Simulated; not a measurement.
# How long does CCSD(T) take for GeSiH5SF?

GeSiH5SF (SMILES [F][GeH2][SiH2]S) has 9 atoms, and is taken here as neutral and with spin multiplicity 1. A run at the CCSD(T)/def2-TZVPP level (233 basis functions) needed 1.7 min, on 4 threads of an AMD EPYC 7R43 (Zen 3).

Neighbour distances include: Ge–Si 2.39 Å, Ge–F 1.75 Å, Si–S 2.14 Å, Ge–H 1.54 Å. Single points, computed with an electronic-structure code. Each run used 4 threads of an AMD EPYC 7R43 (Zen 3).

| Method | Basis | Energy (hartree) | Correlation energy (hartree) | HOMO–LUMO gap (eV) | Dipole (D) | Wall time | Notes |
| --- | --- | --- | --- | --- | --- | --- | --- |
| PBE-D4 | def2-TZVPP (233 functions) | −2866.93444 | – | 4.76 | 2.43 | 1.9 s | also forces |
| r²SCAN-D4 | def2-TZVPP (233 functions) | −2867.56445 | – | 5.28 | 2.55 | 3.6 s | also forces |
| B3LYP-D4 | def2-TZVPP (233 functions) | −2867.76849 | – | 6.36 | 2.60 | 3.7 s | also forces |
| PBE0-D4 | def2-TZVPP (233 functions) | −2867.05227 | – | 6.78 | – | 2.6 s |  |
| ωB97X-V | def2-TZVPP (233 functions) | −2867.33764 | – | 11.12 | – | 6.0 s |  |
| B2PLYP | def2-TZVPP (233 functions) | −2866.99323 | – | – | – | 4.3 s | 20 frozen orbitals |
| MP2 | def2-QZVPP (436 functions) | −2865.50505 | −1.12260 | – | – | 15 s | 20 frozen orbitals |
| CCSD(T) | def2-TZVPP (233 functions) | −2865.19810 | −0.88318 | – | – | 1.7 min | 20 frozen orbitals |

With matching settings and hardware, r²SCAN-D4/def2-TZVPP took about 1.9 times as long as PBE-D4/def2-TZVPP, and B3LYP-D4/def2-TZVPP about 2.0 times. No ratio to PBE-D4/def2-TZVPP is drawn for the other higher levels, since the runs differ in settings.

The CCSD(T)/def2-TZVPP run was launched with `dft run in.yaml --threads 4 --pin off --events-out ev --progress --plain --max-ram 10444MiB`.

Each time is the wall time of a single run on a host shared with other jobs, which makes it rough. The program was a development build of December 2026, and later builds may differ in speed. Unless noted, its times include a search for a lower state from other starts. Results belong to these settings; their convergence is not shown here.
